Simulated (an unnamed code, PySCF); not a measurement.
# The cost of calculations on CH6BrNSi

CH6BrNSi (SMILES C[SiH](N)Br) has 10 atoms, and is taken here as neutral and with spin multiplicity 1. A run at the CCSD(T)/def2-TZVPP level (236 basis functions) finished in 1.8 min in the unnamed code, on 4 threads of an Arm Neoverse V2.

Neighbour distances include: Si–Br 2.25 Å, Si–N 1.71 Å, Si–C 1.85 Å, Si–H 1.48 Å. Single points, computed with the unnamed code. Each run used 4 threads of an Arm Neoverse V2.

| Method | Basis | Energy (hartree) | Correlation energy (hartree) | HOMO–LUMO gap (eV) | Dipole (D) | Wall time | Notes |
| --- | --- | --- | --- | --- | --- | --- | --- |
| LDA | def2-TZVPP (236 functions) | −2954.69570 | – | 6.18 | – | 1.0 s |  |
| revPBE-D4 | def2-TZVPP (236 functions) | −2959.97219 | – | 6.20 | – | 1.6 s |  |
| B97M-V | def2-TZVPP (236 functions) | −2959.72220 | – | 6.81 | – | 7.0 s |  |
| r²SCAN-D4 | def2-TZVPP (236 functions) | −2960.17171 | – | 7.07 | 2.23 | 3.8 s | also forces |
| HSE06-D4 | def2-TZVPP (236 functions) | −2959.73053 | – | 7.61 | – | 2.5 s |  |
| PBE0-D4 | def2-TZVPP (236 functions) | −2959.73870 | – | 8.38 | – | 2.4 s |  |
| r²SCANh-D4 | def2-TZVPP (236 functions) | −2960.16616 | – | 7.85 | – | 3.7 s |  |
| PBE-QIDH | def2-TZVPP (236 functions) | −2959.32898 | – | – | – | 4.2 s | 16 frozen orbitals |
| MP2 | def2-QZVPP (453 functions) | −2958.52555 | −1.14749 | – | – | 16 s | 16 frozen orbitals |
| RPA@PBE | def2-TZVPP (236 functions) | −2958.54641 | −1.28137 | – | – | 3.5 s | 16 frozen orbitals |
| CCSD(T) | def2-TZVPP (236 functions) | −2958.17414 | −0.85946 | – | – | 1.8 min | 16 frozen orbitals |

At the same numerical settings on the same kind of machine, PBE-QIDH/def2-TZVPP took about 4.2 times as long as LDA/def2-TZVPP, RPA@PBE/def2-TZVPP about 3.5 times and CCSD(T)/def2-TZVPP about 110 times. No ratio to LDA/def2-TZVPP is drawn for r²SCAN-D4/def2-TZVPP or MP2/def2-QZVPP, since the runs differ in settings.

Neighbour distances include: Si–Br 2.25 Å, Si–N 1.71 Å, Si–C 1.85 Å, Si–H 1.48 Å. Single points with forces, computed with PySCF 2.14.0. Hardware for each run: 1 thread of an Intel Xeon at 2.7 GHz.

| Method | Basis | Energy (hartree) | Correlation energy (hartree) | HOMO–LUMO gap (eV) | Dipole (D) | Notes |
| --- | --- | --- | --- | --- | --- | --- |
| PBE | cc-pVDZ (103 functions) | −2959.50285 | – | 6.44 | 2.37 |  |
| HF | def2-SVP (108 functions) | −2956.77812 | – | 15.20 | 2.30 |  |
| PBE0 | def2-SVP (108 functions) | −2959.19935 | – | 8.86 | 2.30 |  |
| MP2 | def2-SVP (108 functions) | −2957.42279 | −0.64467 | – | – | 16 frozen orbitals |

The CCSD(T)/def2-TZVPP run was launched with `dft run in.yaml --threads 4 --pin off --events-out ev --progress --plain --max-ram 10444MiB`.

Times are wall-clock times, each measured once on a shared host, where other jobs can slow it. The unnamed code was a development build of December 2026, and later builds may differ in speed. Unless noted, its times include a search for a lower state from other starts. The results hold for the settings shown, and need not be converged.
